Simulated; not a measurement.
MnGe63: results and run times by method

The system is a supercell of composition MnGe63 with a charge of −2 per cell. A run at the HSE06 level (64 atoms, 1×1×1 shifted k mesh) took 91 s, on one NVIDIA H100 GPU and 11 threads of an AMD EPYC 7R13 (Zen 3). Every run below took under five minutes.

Cell: 64 atoms, edges of 11.351 Å, angles of 90°, 22.85 Å³ per atom. Single points with forces, populations, fields on a grid and analysis of states, run with an electronic-structure code. Settings: a 1×1×1 shifted k mesh; spin-polarised; symmetry off. Each one ran with one NVIDIA H100 GPU and 11 threads of an AMD EPYC 7R13 (Zen 3).

Method  Basis        Gap (eV)  Largest force (eV/Å)  Net moment (μB)  Wall time
r²SCAN  PAW, 500 eV  0.49      0.487                 5.00             13 s
HSE06   PAW, 420 eV  –         0.814                 –                91 s

No ratio is drawn from the two times, since the runs differ in settings. At one k point in this cell, the results of HSE06 may be off.

The HSE06 run was launched with:
    dft run in.yaml --threads 11 --pin off --max-ram 112100MiB --runs-dir r --events-out ev --progress --plain --backend cuda --devices 0, --max-vram 75GiB

Each time is the wall time of a single run on a shared host, where other jobs can slow it. Other jobs may have used the GPU too. The program was a development build of December 2026, and later builds may differ in speed. With spin, its times can include a search for a lower state. Gaps lie between the cell's highest filled and lowest empty level on the k mesh. The results hold for the settings shown, and need not be converged.
